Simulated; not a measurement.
[The picture that belongs here is missing.]

Po⁷⁸⁺ (Z = 84, 6 electrons); electrons: [He] 2s2 2p1 7s1 (2p1/2: 1). Computed with the in-house radial solver: Dirac Kohn-Sham, PBE, spin-unpolarised, spherical densities, finite nucleus.

The plot shows the electron density ρ(r) on a logarithmic scale.

Q: What does the plot show?

Answer: The density falls from 1.5×10⁶ electrons/bohr³ at the inner end (r = 0.00060 bohr) to 0.001 at r = 1.52 bohr, a common measure of the size of an atom or ion. The highest occupied orbital, 7s (⟨r⟩ = 0.871 bohr, −1838 eV), is also the most diffuse and sets the fall-off far out: over the last part drawn ln ρ falls by 14 per bohr, against 2√(−2ε) = 23 for the pure exponential. The steps in the slope mark the shells; the radial density has its minima at 0.032, 0.17, 0.27, 0.45 and 0.73 bohr.

The run behind this took 0.03 s (wall time) on one thread (processor not recorded).
